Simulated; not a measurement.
Ru2Al5: results and run times by method

Ru2Al5 has 7 atoms, and is taken here with a charge of −1 and with spin multiplicity 5, which need not be its ground state. A run at the MP2/def2-TZVPD level (295 basis functions) took 28 s, on 4 threads of an AMD EPYC 9R45 (Zen 5), building on an earlier run.

Neighbour distances: Ru–Ru 2.69 Å, Ru–Al 2.37 to 2.50 Å. Single points, run with an electronic-structure code. Settings: unrestricted; no search from other starts. Each run used 4 threads of an AMD EPYC 9R45 (Zen 5).

Method      Basis                       Energy (hartree)  Correlation energy (hartree)  Wall time  Notes
PBE-D4      def2-TZVPD (295 functions)  −1401.61415       –                             10 s       core potential; started from an earlier run
B97M-V      def2-TZVPD (295 functions)  −1401.81502       –                             72 s       core potential; started from an earlier run
r²SCAN-D4   def2-TZVPD (295 functions)  −1402.12331       –                             36 s       core potential; started from an earlier run
HF          STO-3G (99 functions)       −9990.21713       –                             4.4 s
PBE0-D4     def2-TZVPD (295 functions)  −1401.57335       –                             21 s       core potential; started from an earlier run
r²SCANh-D4  def2-TZVPD (295 functions)  −1402.05321       –                             26 s       core potential; started from an earlier run
MP2         def2-TZVPD (295 functions)  −1399.21748       −1.38793                      28 s       25 frozen orbitals; core potential; started from an earlier run

No ratio to PBE-D4/def2-TZVPD is drawn for the higher levels, because of a start from an earlier run. The highest filled level lies above zero in at least one run, where the extra charge is then held only by the finite basis. ⟨S²⟩ of the unrestricted determinant reaches 9.93, against 6.00 for a pure spin state.

The MP2/def2-TZVPD run was launched with:
    dft run in.yaml --threads 4 --pin off --events-out ev --progress --plain --max-ram 4787MiB

Times are wall-clock times, each measured once on a shared host, where other jobs can slow it. The program was a development build of December 2026, and later builds may differ in speed. The results hold for the settings shown, and need not be converged.
